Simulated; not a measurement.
# The cost of calculations on C3H6GeN2

C3H6GeN2 (SMILES [GeH3][c]1cn[nH]c1) has 12 atoms, and is taken here as neutral and with spin multiplicity 1. A run at the CCSD(T)/def2-SVP level (132 basis functions) needed 12 s, on 2 threads of an Intel Xeon 6975P-C (Granite Rapids).

Neighbour distances include: Ge–C 1.93 Å, N–N 1.33 Å, C–N 1.32 to 1.35 Å, C–C 1.39 to 1.42 Å. Single points, computed with an electronic-structure code. Each run used 2 threads of an Intel Xeon 6975P-C (Granite Rapids).

| Method | Basis | Energy (hartree) | Correlation energy (hartree) | Wall time | Notes |
| --- | --- | --- | --- | --- | --- |
| MP2 | def2-TZVPP (287 functions) | −2302.55282 | −1.14484 | 7.2 s | 14 frozen orbitals |
| CCSD(T) | def2-SVP (132 functions) | −2301.91434 | −1.02398 | 12 s | 14 frozen orbitals |

No ratio is drawn from the two times, since the runs differ in settings.

Another geometry was used too. Neighbour distances include: Ge–C 1.93 Å, N–N 1.33 Å, C–N 1.31 to 1.35 Å, C–C 1.38 to 1.41 Å. Single point, computed with an electronic-structure code. Settings: def2-SVP (132 functions); no search from other starts. r²SCAN-D4 took 1.4 s on 2 threads of an Intel Xeon 6975P-C (Granite Rapids). Result: energy −2303.84267 hartree, HOMO–LUMO gap 5.94 eV.

The CCSD(T)/def2-SVP run was launched with `dft run input.yaml --threads 2 --pin off --max-ram 5220MiB --events-out events.jsonl --progress --plain --runs-dir runs`.

Times are wall-clock times, each measured once on a shared host, where other jobs can slow it. The times of the program are those of a development build of December 2026. Unless noted, its times include a search for a lower state from other starts. The results hold for the settings shown, and need not be converged.
